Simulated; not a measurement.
# What PBE and CCSD(T) cost for CH7AlN

CH7AlN (SMILES [NH3+][CH2][AlH2]) has 10 atoms, and is taken here with a charge of +1 and with spin multiplicity 1. A run at the CCSD(T)/def2-TZVPP level (202 basis functions) needed 25 s, on 2 threads of an Intel Xeon Platinum 8488C (Sapphire Rapids). Every run below took under a minute.

Neighbour distances include: Al–C 2.02 Å, C–N 1.51 Å, Al–H 1.56 to 1.58 Å, N–H 1.02 Å. Single points, run with an electronic-structure code. Settings: def2-TZVPP (202 functions). Each run used 2 threads of an Intel Xeon Platinum 8488C (Sapphire Rapids).

| Method | Energy (hartree) | Correlation energy (hartree) | HOMO–LUMO gap (eV) | Wall time | Notes |
| --- | --- | --- | --- | --- | --- |
| PBE-D4 | −339.00645 | – | – | 1.4 s |  |
| r²SCAN-D4 | −339.18612 | – | – | 2.1 s |  |
| B3LYP-D4 | −339.31301 | – | – | 1.9 s |  |
| PBE0-D4 | −339.04553 | – | 7.16 | 1.7 s |  |
| ωB97M-V | −339.19778 | – | – | 5.0 s |  |
| CCSD(T) | −338.64063 | −0.52623 | – | 25 s | 7 frozen orbitals |

With matching settings and hardware, r²SCAN-D4 took about 1.6 times as long as PBE-D4, ωB97M-V about 3.7 times and CCSD(T) about 19 times.

The CCSD(T) run was launched with `dft run in.yaml --threads 2 --pin off --events-out ev --progress --plain --max-ram 4352MiB`.

Each time is the wall time of a single run on a host shared with other jobs, which makes it rough. The times of the program are those of a development build of December 2026. Unless noted, its times include a search for a lower state from other starts. The results hold for the settings shown, and need not be converged.
